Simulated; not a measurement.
How long does CCSD(T) take for CH4BMgN?

CH4BMgN has 8 atoms, and is taken here as neutral and with spin multiplicity 1. A run at the CCSD(T)/def2-TZVP level (149 basis functions) took 41 s, on 2 threads of an Intel Xeon at 2.5 GHz (Skylake/Cascade Lake). Every run below took under a minute.

Neighbour distances include: Mg–N 2.23 Å, Mg–C 2.25 Å, Mg–B 2.16 Å, B–N 1.30 Å. Single points, computed with an electronic-structure code. Each one ran with 2 threads of an Intel Xeon at 2.5 GHz (Skylake/Cascade Lake).

Method     Basis                    Energy (hartree)  HOMO–LUMO gap (eV)  Wall time  Notes
r²SCAN-D4  def2-SVP (80 functions)  −319.94034        5.16                2.3 s      no search from other starts
HF         STO-3G (28 functions)    −314.94239        –                   0.35 s

No ratio is drawn from the two times, since the runs differ in settings.

Another geometry was used too. Neighbour distances include: Mg–N 2.10 Å, Mg–C 2.43 Å, Mg–B 2.25 Å, B–N 1.32 Å. Single point, computed with an electronic-structure code. Settings: def2-TZVP (149 functions). CCSD(T) (4 frozen orbitals) took 41 s on 2 threads of an Intel Xeon at 2.5 GHz (Skylake/Cascade Lake). Result: energy −319.71488 hartree, correlation energy −0.72132 hartree.

The CCSD(T)/def2-TZVP run was launched with:
    dft run input.yaml --threads 2 --pin off --max-ram 4350MiB --events-out events.jsonl --progress --plain --runs-dir runs

Each time is the wall time of a single run on a host shared with other jobs, which makes it rough. The times of the program are those of a development build of December 2026. Unless noted, its times include a search for a lower state from other starts. Results belong to these settings; their convergence is not shown here.
